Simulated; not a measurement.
Timings for C3H6InN: PBE and B2GP-PLYP

C3H6InN has 11 atoms, and is taken here with a charge of +1 and with spin multiplicity 2. A run at the B2GP-PLYP/def2-TZVPP level (258 basis functions) took 85 s, on 4 threads of an Arm Neoverse V1. Every run below took under five minutes.

Neighbour distances include: In–C 2.21 to 2.46 Å, C–N 1.34 Å, C–C 1.22 to 1.43 Å, In–H 1.72 Å. Single points with forces, run with an electronic-structure code. Settings: unrestricted. Each run used 4 threads of an Arm Neoverse V1.

Method          Basis                         Energy (hartree)  Wall time  Notes
PBE-D3(BJ)-ATM  x2c-TZVPPall (268 functions)  −6052.84668       53 s
B2GP-PLYP       def2-TZVPP (258 functions)    −362.01456        85 s       8 frozen orbitals; core potential

No cost ratio is given, since the runs differ in settings.

The B2GP-PLYP/def2-TZVPP run was launched with:
    dft run in.yaml --threads 4 --pin off --events-out ev --progress --plain --max-ram 10444MiB

Times are wall-clock times, each measured once on a host shared with other jobs, which makes it rough. The program was a development build of December 2026, and later builds may differ in speed. Unless noted, its times include a search for a lower state from other starts. The results hold for the settings shown, and need not be converged.
